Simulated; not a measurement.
# What PBE and r²SCAN cost for NiSe

The system is a crystal of composition NiSe. A relaxation of cell and atoms at the r²SCAN level (6 atoms, 12×12×12 k mesh) took 3.4 min, on 4 threads of an Arm Neoverse V1. Every run below took under ten minutes.

Starting cell: 6 atoms, space group R3m, edges of 5.848 Å, angles of 116.5°, 15.78 Å³ per atom. Relaxations of cell and atoms, run with an electronic-structure code. Settings: a 12×12×12 k mesh; no spin polarisation.
- PBE (plane waves to 420 eV with PAW; also fields on a grid): 5.3 min on 4 threads of an AMD EPYC (Zen 3); relaxed volume 16.14 Å³/atom, no gap
- r²SCAN (plane waves to 500 eV with PAW): 3.4 min on 4 threads of an Arm Neoverse V1; relaxed volume 15.79 Å³/atom, no gap

No ratio is drawn from the two times, since the runs differ in hardware and settings.

The r²SCAN run was launched with `dft run input.yaml --threads 4 --pin off --max-ram 8192MiB --backend cpu --events-out ev --progress --plain --runs-dir out`.

Each time is the wall time of a single run on a host shared with other jobs, which makes it rough. The program was a development build of December 2026, and later builds may differ in speed. The results hold for the settings shown, and need not be converged.
